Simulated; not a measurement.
# How long does r²SCAN take for GaAlBCl?

GaAlBCl has 4 atoms, and is taken here with a charge of +1 and with spin multiplicity 2. A run at the r²SCAN-D4/def2-SVP level (82 basis functions) needed 3.6 s, on 1 thread of an Intel Xeon 6975P-C (Granite Rapids). Every run below took under ten seconds.

Neighbour distances: Ga–B 2.44 Å, B–Cl 1.59 Å. No bond of normal length joins Al and GaBCl, which come within 3.17 Å. Single points, run with an electronic-structure code. Settings: unrestricted. Each run used 1 thread of an Intel Xeon 6975P-C (Granite Rapids).
- r²SCAN-D4 (def2-SVP, 82 functions; no search from other starts): 3.6 s; energy −2651.41952 hartree
- HF (STO-3G, 41 functions): 8.7 s; energy −2618.73845 hartree

No ratio is drawn from the two times, since the runs differ in settings. ⟨S²⟩ of the unrestricted determinant reaches 1.81, against 0.75 for a pure spin state.

The r²SCAN-D4/def2-SVP run was launched with `dft run input.yaml --threads 1 --pin off --max-ram 2610MiB --events-out events.jsonl --progress --plain --runs-dir runs`.

Each time is the wall time of a single run on a shared host, where other jobs can slow it. The program was a development build of December 2026, and later builds may differ in speed. Unless noted, its times include a search for a lower state from other starts. Results belong to these settings; their convergence is not shown here.
